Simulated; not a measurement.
# What PBE and CCSD(T) cost for C2H7BOS

C2H7BOS (SMILES BOCCS) has 12 atoms, and is taken here as neutral and with spin multiplicity 1. A run at the CCSD(T)/def2-TZVPP level (264 basis functions) needed 2.8 min, on 4 threads of an Arm Neoverse V2.

Neighbour distances include: C–S 1.81 Å, C–O 1.42 Å, B–O 1.34 Å, C–C 1.51 Å. Single points, computed with an electronic-structure code. Hardware for each run: 4 threads of an Arm Neoverse V2.

| Method | Basis | Energy (hartree) | Correlation energy (hartree) | HOMO–LUMO gap (eV) | Dipole (D) | Wall time | Notes |
| --- | --- | --- | --- | --- | --- | --- | --- |
| PBE-D4 | def2-TZVPP (264 functions) | −578.39166 | – | 4.39 | 0.79 | 2.6 s | also forces |
| r²SCAN-D4 | def2-TZVPP (264 functions) | −578.66168 | – | 5.02 | 0.82 | 4.4 s | also forces |
| B3LYP-D4 | def2-TZVPP (264 functions) | −578.83838 | – | 6.12 | 0.86 | 4.4 s | also forces |
| PBE0-D4 | def2-TZVPP (264 functions) | −578.44527 | – | 6.61 | – | 2.8 s |  |
| ωB97X-V | def2-TZVPP (264 functions) | −578.68264 | – | 11.15 | – | 7.0 s |  |
| B2PLYP | def2-TZVPP (264 functions) | −578.51625 | – | – | – | 5.5 s | 9 frozen orbitals |
| MP2 | def2-QZVPP (508 functions) | −577.94418 | −0.92424 | – | – | 24 s | 9 frozen orbitals |
| CCSD(T) | def2-TZVPP (264 functions) | −577.94962 | −0.94986 | – | – | 2.8 min | 9 frozen orbitals |

On like hardware and at like settings, r²SCAN-D4/def2-TZVPP took about 1.7 times as long as PBE-D4/def2-TZVPP, and B3LYP-D4/def2-TZVPP about 1.7 times. No ratio to PBE-D4/def2-TZVPP is drawn for the other higher levels, since the runs differ in settings.

The CCSD(T)/def2-TZVPP run was launched with `dft run in.yaml --threads 4 --pin off --events-out ev --progress --plain --max-ram 10444MiB`.

Each time is the wall time of a single run on a host shared with other jobs, which makes it rough. The program was a development build of December 2026, and later builds may differ in speed. Unless noted, its times include a search for a lower state from other starts. The results hold for the settings shown, and need not be converged.
